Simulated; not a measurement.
Timings for Si2H3F: HF and r²SCAN

Si2H3F (SMILES F.[SiH]#[SiH]) has 6 atoms, and is taken here as neutral and with spin multiplicity 1. A run at the r²SCAN-D4/def2-SVP level (65 basis functions) finished in 0.69 s, on 2 threads of an Intel Xeon Platinum 8375C (Ice Lake). Every run below took under ten seconds.

Neighbour distances: Si–Si 2.16 Å, Si–H 1.49 to 1.63 Å, F–H 0.97 Å. No bond of normal length joins HF and Si2H2, which come within 1.43 Å. Single points, run with an electronic-structure code. Hardware for each run: 2 threads of an Intel Xeon Platinum 8375C (Ice Lake).

Method     Basis                    Energy (hartree)  HOMO–LUMO gap (eV)  Wall time  Notes
r²SCAN-D4  def2-SVP (65 functions)  −680.12727        1.42                0.69 s     no search from other starts
HF         STO-3G (26 functions)    −670.70873        –                   0.10 s

No cost ratio is given, since the runs differ in settings.

The r²SCAN-D4/def2-SVP run was launched with:
    dft run input.yaml --threads 2 --pin off --max-ram 4350MiB --events-out events.jsonl --progress --plain --runs-dir runs

Times are wall-clock times, each measured once on a host shared with other jobs, which makes it rough. The times of the program are those of a development build of December 2026. Unless noted, its times include a search for a lower state from other starts. Results belong to these settings; their convergence is not shown here.
